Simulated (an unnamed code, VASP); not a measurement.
# How long does r²SCAN take for La2NCl3?

The system is a crystal of composition La2NCl3. A relaxation of cell and atoms at the r²SCAN+rVV10 level (6 atoms, 6×6×4 k mesh) took 3.7 min in the unnamed code, on 2 threads of an Intel Xeon at 2.5 GHz (Skylake/Cascade Lake).

Starting cell: 6 atoms, space group P-6m2, edges of 4.513, 4.513 and 6.687 Å, angles of 90°, 90° and 120°, 19.65 Å³ per atom. Relaxation of cell and atoms, computed with the unnamed code. Settings: plane waves to 500 eV with PAW; a 6×6×4 k mesh; no spin polarisation. r²SCAN+rVV10 took 3.7 min on 2 threads of an Intel Xeon at 2.5 GHz (Skylake/Cascade Lake). Result: relaxed volume 20.41 Å³/atom, no gap.

The cell is the same as at the start above. Single point with forces and stress, computed with VASP 6.6.1. Settings: plane waves to 600 eV with PAW (Cl, La, N); a 6×6×4 k mesh; no spin polarisation; PBEsol. Result: no gap, pressure 0.0 GPa.

The r²SCAN+rVV10 run was launched with `dft run input.yaml --threads 2 --pin off --max-ram 2211MiB --backend cpu --events-out ev --progress --plain --runs-dir out`.

Each time is the wall time of a single run on a shared host, where other jobs can slow it. The unnamed code was a development build of December 2026, and later builds may differ in speed. The results hold for the settings shown, and need not be converged.
